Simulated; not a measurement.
# Timings for CH3BOSn: HF and r²SCAN

CH3BOSn has 7 atoms, and is taken here as neutral and with spin multiplicity 1. A run at the r²SCAN-D4/def2-SVP level (83 basis functions) finished in 1.3 s, on 2 threads of an Arm Neoverse V1. Every run below took under ten seconds.

Neighbour distances: Sn–O 1.81 Å, B–C 1.38 Å, C–H 1.08 Å, B–H 1.15 Å. No bond of normal length joins CH3B and SnO, which come within 3.10 Å. Single points, run with an electronic-structure code. Each run used 2 threads of an Arm Neoverse V1.
- r²SCAN-D4 (def2-SVP, 83 functions; no search from other starts; core potential): 1.3 s; energy −354.07577 hartree
- HF (STO-3G, 45 functions): 0.40 s; energy −6100.45350 hartree

No ratio is drawn from the two times, since the runs differ in settings.

The r²SCAN-D4/def2-SVP run was launched with `dft run input.yaml --threads 2 --pin off --max-ram 4350MiB --events-out events.jsonl --progress --plain --runs-dir runs`.

Times are wall-clock times, each measured once on a host shared with other jobs, which makes it rough. The times of the program are those of a development build of December 2026. Unless noted, its times include a search for a lower state from other starts. Results belong to these settings; their convergence is not shown here.
